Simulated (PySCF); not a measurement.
# The cost of calculations on C5H7BO2

C5H7BO2 (SMILES C=C[BH-]1OC=CC=[O+]1) has 15 atoms, and is taken here as neutral and with spin multiplicity 1. A TDDFT calculation at the B3LYP/def2-SVPD level (222 basis functions) took 86 s in PySCF, on 1 thread of an Intel Xeon at 2.5 GHz. Every run below took under five minutes.

Neighbour distances include: C–O 1.26 Å, B–O 1.55 Å, C–C 1.33 to 1.39 Å, B–C 1.61 Å. NMR calculation with field gradients, a triplet excitation and fields on a grid, run with PySCF 2.14.0 (with in-house routines). Settings: pcSseg-1 (171 functions); density fitting. PBE0 took 31 s on 1 thread of an Arm Neoverse V2. Result: mean C shielding 32.9 ppm, mean H shielding 25.30 ppm, HOMO–LUMO gap 4.68 eV.

Another geometry was used too. Neighbour distances include: C–O 1.27 Å, B–O 1.53 to 1.55 Å, C–C 1.34 to 1.39 Å, B–C 1.59 Å. TDDFT calculation with polarisability, computed with PySCF 2.14.0 (with in-house routines). Settings: def2-SVPD (222 functions); density fitting; continuum solvent, benzene. B3LYP (6 singlets) took 86 s on 1 thread of an Intel Xeon at 2.5 GHz. Result: lowest singlet excitation 3.48 eV, HOMO–LUMO gap 4.29 eV.

Each time is the wall time of a single run on a shared host, where other jobs can slow it. The results hold for the settings shown, and need not be converged.
